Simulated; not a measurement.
# What PBEsol and HSE06 cost for Al46Sb2O72

The system is a supercell of composition Al46Sb2O72. A run at the HSE06 level (120 atoms, 1×1×1 shifted k mesh) needed 92 s, on one NVIDIA H100 GPU and 2 threads of an AMD EPYC 7R13 (Zen 3). Every run below took under five minutes.

Cell: 120 atoms, edges of 9.548, 9.548 and 13.014 Å, angles of 90°, 90° and 120°, 8.56 Å³ per atom. Single point with forces, populations and analysis of states, computed with an electronic-structure code. Settings: plane waves to 420 eV with PAW; a 1×1×1 shifted k mesh; no spin polarisation; symmetry off. HSE06 took 92 s on one NVIDIA H100 GPU and 2 threads of an AMD EPYC 7R13 (Zen 3). Result: gap 4.27 eV, largest force 0.180 eV/Å.

Starting cell: 120 atoms, edges of 9.548, 9.548 and 13.014 Å, angles of 90°, 90° and 120°, 8.56 Å³ per atom. Its atoms' positions may differ from those above. Relaxation of the atoms, run with an electronic-structure code. Further output: populations. Settings: plane waves to 420 eV with PAW; a 1×1×1 shifted k mesh; no spin polarisation; symmetry off. PBEsol took 39 s on one NVIDIA H100 GPU and 2 threads of an AMD EPYC 7R13 (Zen 3). Result: gap 3.41 eV.

The HSE06 run was launched with `dft run in.yaml --threads 2 --pin off --max-ram 30400MiB --runs-dir r --events-out ev --progress --plain --backend cuda --devices 0, --max-vram 18GiB`.

Times are wall-clock times, each measured once on a shared host, where other jobs can slow it. Other jobs may have used the GPU too. The times of the program are those of a development build of December 2026. Gaps lie between the cell's highest filled and lowest empty level on the k mesh. The 1×1×1 mesh is coarse, and a denser one would cost more. The results hold for the settings shown, and need not be converged.
